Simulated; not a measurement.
# What r²SCAN and CCSD(T) cost for C2H5Zn

C2H5Zn (SMILES C[CH][ZnH]) has 8 atoms, and is taken here as neutral and with spin multiplicity 2. A run at the CCSD(T)/def2-SVP level (84 basis functions) took 6.6 s, on 2 threads of an AMD EPYC 9R45 (Zen 5). Every run below took under ten seconds.

Neighbour distances: Zn–C 1.92 Å, C–C 1.49 Å, Zn–H 1.55 Å, C–H 1.10 to 1.11 Å. Single points, run with an electronic-structure code. Settings: unrestricted. Each one ran with 2 threads of an AMD EPYC 9R45 (Zen 5).
- MP2 (def2-TZVPP, 196 functions; 7 frozen orbitals): 2.1 s; energy −1857.57636 hartree, correlation energy −1.17008 hartree
- CCSD(T) (def2-SVP, 84 functions; 7 frozen orbitals): 6.6 s; energy −1856.74411 hartree, correlation energy −0.66860 hartree

No ratio is drawn from the two times, since the runs differ in settings.

Another geometry was used too. Neighbour distances: Zn–C 1.96 Å, C–C 1.49 Å, Zn–H 1.52 Å, C–H 1.09 to 1.10 Å. Single point, run with an electronic-structure code. Settings: def2-SVP (84 functions); unrestricted; no search from other starts. r²SCAN-D4 took 0.78 s on 2 threads of an AMD EPYC 9R45 (Zen 5). Result: energy −1858.15163 hartree.

The CCSD(T)/def2-SVP run was launched with `dft run input.yaml --threads 2 --pin off --max-ram 4350MiB --events-out events.jsonl --progress --plain --runs-dir runs`.

Times are wall-clock times, each measured once on a shared host, where other jobs can slow it. The program was a development build of December 2026, and later builds may differ in speed. Unless noted, its times include a search for a lower state from other starts. The results hold for the settings shown, and need not be converged.
